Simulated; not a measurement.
# Timings for C12H13NSi: LDA, CCSD(T) and more

C12H13NSi (SMILES [SiH3]N(c1ccccc1)c1ccccc1) has 27 atoms, and is taken here as neutral and with spin multiplicity 1. A run at the CCSD(T)/def2-TZVPP level (627 basis functions) finished in 86 s, on one NVIDIA H100 GPU and 11 threads of an AMD EPYC 7R13 (Zen 3). Every run below took under five minutes.

Neighbour distances include: Si–N 1.74 Å, C–N 1.40 to 1.42 Å, C–C 1.38 to 1.40 Å, Si–H 1.48 to 1.49 Å. Single points, run with an electronic-structure code. Hardware for each run: one NVIDIA H100 GPU and 11 threads of an AMD EPYC 7R13 (Zen 3).

| Method | Basis | Energy (hartree) | Correlation energy (hartree) | HOMO–LUMO gap (eV) | Dipole (D) | Wall time | Notes |
| --- | --- | --- | --- | --- | --- | --- | --- |
| LDA | def2-TZVPP (627 functions) | −803.67558 | – | 3.49 | – | 2.4 s |  |
| BLYP-D4 | def2-TZVPP (627 functions) | −809.40149 | – | 3.55 | – | 2.4 s |  |
| B97M-V | def2-TZVPP (627 functions) | −809.51233 | – | 3.97 | – | 3.4 s |  |
| r²SCAN-D4 | def2-TZVPP (627 functions) | −809.24038 | – | 3.89 | 0.79 | 3.4 s | also forces |
| HSE06-D4 | def2-TZVPP (627 functions) | −808.80256 | – | 4.65 | – | 2.8 s |  |
| PBE0-D4 | def2-TZVPP (627 functions) | −808.84050 | – | 5.40 | – | 2.4 s |  |
| r²SCANh-D4 | def2-TZVPP (627 functions) | −809.21550 | – | 4.58 | – | 2.6 s |  |
| B2PLYP | def2-TZVPP (627 functions) | −808.98069 | – | – | – | 4.6 s | 18 frozen orbitals |
| MP2 | def2-QZVPP (1201 functions) | −807.97085 | −2.36242 | – | – | 8.5 s | 18 frozen orbitals |
| RPA@PBE | def2-TZVPP (627 functions) | −808.98778 | −3.54120 | – | – | 4.0 s | 18 frozen orbitals |
| CCSD(T) | def2-TZVPP (627 functions) | −807.97146 | −2.39357 | – | – | 86 s | 18 frozen orbitals |

No ratio to LDA/def2-TZVPP is drawn for the higher levels, because of different settings or a GPU on a shared host.

The CCSD(T)/def2-TZVPP run was launched with `dft run in.yaml --threads 11 --pin off --events-out ev --progress --plain --max-ram 120832MiB --backend cuda --devices 0, --max-vram 75GiB`.

Times are wall-clock times, each measured once on a shared host, where other jobs can slow it. The times of the program are those of a development build of December 2026. Unless noted, its times include a search for a lower state from other starts. Results belong to these settings; their convergence is not shown here.
